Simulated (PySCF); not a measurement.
# CH3F5MoO at 5 levels of theory: results, times and hardware

CH3F5MoO has 11 atoms, and is taken here as neutral and with spin multiplicity 1. A run at the MP2/def2-QZVPP level (570 basis functions) took 56 s in PySCF, on 2 threads of an Intel Xeon Platinum 8559C (Emerald Rapids). Every run below took under five minutes.

Neighbour distances: Mo–F 1.83 to 1.85 Å, Mo–O 1.80 Å, C–O 1.40 Å, C–H 1.09 Å. Single points, computed with PySCF 2.14.0. Settings: density fitting; core potential. Each run used 2 threads of an Intel Xeon Platinum 8559C (Emerald Rapids).

| Method | Basis | Energy (hartree) | Correlation energy (hartree) | HOMO–LUMO gap (eV) | Dipole (D) | Wall time | Notes |
| --- | --- | --- | --- | --- | --- | --- | --- |
| PBE-D4 | def2-TZVPP (315 functions) | −682.53406 | – | 3.69 | 4.59 | 65 s |  |
| SVWN5 | def2-TZVPP (315 functions) | −678.95493 | – | 3.65 | 4.76 | 38 s |  |
| ωB97M-V | def2-TZVPP (315 functions) | −682.78701 | – | 10.34 | 4.65 | 2.5 min |  |
| B2PLYP | def2-TZVPP (315 functions) | −682.63069 | – | – | – | 41 s | 7 frozen orbitals |
| MP2 | def2-TZVPP (315 functions) | −681.86270 | −2.28270 | – | – | 15 s | 7 frozen orbitals |
| MP2 | def2-QZVPP (570 functions) | −682.09478 | −2.47988 | – | – | 56 s | 7 frozen orbitals |

At the same numerical settings on the same kind of machine, B2PLYP/def2-TZVPP took about 0.28 times as long as ωB97M-V/def2-TZVPP, and MP2/def2-TZVPP about 0.10 times. A ratio under one can come from fewer iterations or a quieter host. No ratio to ωB97M-V/def2-TZVPP is drawn for MP2/def2-QZVPP, since the runs differ in settings.

The MP2/def2-QZVPP run was launched with `python input.py`.

Times are wall-clock times, each measured once on a host shared with other jobs, which makes it rough. The results hold for the settings shown, and need not be converged.
